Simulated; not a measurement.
# How long does CCSD(T) take for C4H6S?

C4H6S (SMILES CC1=CSC1) has 11 atoms, and is taken here as neutral and with spin multiplicity 1. A run at the CCSD(T)/def2-TZVPP level (250 basis functions) needed 39 s, on 4 threads of an AMD EPYC 9R45 (Zen 5). Every run below took under a minute.

Neighbour distances: C–S 1.77 to 1.84 Å, C–C 1.34 to 1.50 Å, C–H 1.08 to 1.10 Å. Single points, computed with an electronic-structure code. Hardware for each run: 4 threads of an AMD EPYC 9R45 (Zen 5).

| Method | Basis | Energy (hartree) | Correlation energy (hartree) | HOMO–LUMO gap (eV) | Dipole (D) | Wall time | Notes |
| --- | --- | --- | --- | --- | --- | --- | --- |
| LDA | def2-TZVPP (250 functions) | −551.42512 | – | 3.91 | – | 0.60 s |  |
| BLYP-D4 | def2-TZVPP (250 functions) | −554.19088 | – | 3.92 | – | 0.85 s |  |
| B97M-V | def2-TZVPP (250 functions) | −554.15912 | – | 4.46 | – | 2.8 s |  |
| r²SCAN-D4 | def2-TZVPP (250 functions) | −554.13103 | – | 4.38 | 1.97 | 1.6 s | also forces |
| BHLYP-D4 | def2-TZVPP (250 functions) | −554.15736 | – | 8.07 | – | 1.2 s |  |
| HSE06-D4 | def2-TZVPP (250 functions) | −553.91500 | – | 5.30 | – | 1.3 s |  |
| PBE0-D4 | def2-TZVPP (250 functions) | −553.93221 | – | 6.08 | – | 1.1 s |  |
| B2PLYP | def2-TZVPP (250 functions) | −553.97944 | – | – | – | 2.2 s | 9 frozen orbitals |
| MP2 | def2-QZVPP (478 functions) | −553.42284 | −0.89019 | – | – | 9.5 s | 9 frozen orbitals |
| RPA@PBE | def2-TZVPP (250 functions) | −553.83421 | −1.37150 | – | – | 2.0 s | 9 frozen orbitals |
| CCSD(T) | def2-TZVPP (250 functions) | −553.43175 | −0.91729 | – | – | 39 s | 9 frozen orbitals |

With matching settings and hardware, B2PLYP/def2-TZVPP took about 0.79 times as long as B97M-V/def2-TZVPP, RPA@PBE/def2-TZVPP about 0.71 times and CCSD(T)/def2-TZVPP about 14 times. A ratio under one can come from fewer iterations or a quieter host. No ratio to B97M-V/def2-TZVPP is drawn for MP2/def2-QZVPP, since the runs differ in settings.

The CCSD(T)/def2-TZVPP run was launched with `dft run in.yaml --threads 4 --pin off --events-out ev --progress --plain --max-ram 10444MiB`.

Each time is the wall time of a single run on a host shared with other jobs, which makes it rough. The program was a development build of December 2026, and later builds may differ in speed. Unless noted, its times include a search for a lower state from other starts. The results hold for the settings shown, and need not be converged.
